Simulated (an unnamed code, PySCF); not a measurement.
# What LDA and PBE0 cost for C5H9N3

C5H9N3 (SMILES CC(C)n1cnnc1) has 17 atoms, and is taken here as neutral and with spin multiplicity 1. An NMR calculation at the PBE0/pcSseg-1 level (181 basis functions) needed 26 s in PySCF, on 1 thread of an Arm Neoverse V2.

Neighbour distances: N–N 1.34 Å, C–N 1.30 to 1.45 Å, C–C 1.53 Å, C–H 1.07 to 1.10 Å. NMR calculations with field gradients, computed with PySCF 2.14.0 (with in-house routines). Settings: density fitting. Hardware for each run: 1 thread of an Arm Neoverse V2.
- LDA (pcSseg-0, 90 functions; also a triplet excitation): 11 s; mean C shielding 110.6 ppm, mean H shielding 29.29 ppm, HOMO–LUMO gap 4.08 eV
- PBE0 (pcSseg-1, 181 functions): 26 s; mean C shielding 108.9 ppm, mean H shielding 28.48 ppm, HOMO–LUMO gap 7.54 eV

No ratio is drawn from the two times, since the runs differ in settings.

Neighbour distances: N–N 1.34 Å, C–N 1.30 to 1.45 Å, C–C 1.53 Å, C–H 1.07 to 1.10 Å. Single point, computed with the unnamed code. Settings: def2-SVP (157 functions); no search from other starts. r²SCAN-D4 result: energy −359.71060 hartree.

The r²SCAN-D4/def2-SVP run was launched with `dft run input.yaml --threads 4 --pin off --max-ram 7830MiB --events-out events.jsonl --progress --plain --runs-dir runs`.

Times are wall-clock times, each measured once on a host shared with other jobs, which makes it rough. The unnamed code was a development build of December 2026. The results hold for the settings shown, and need not be converged.
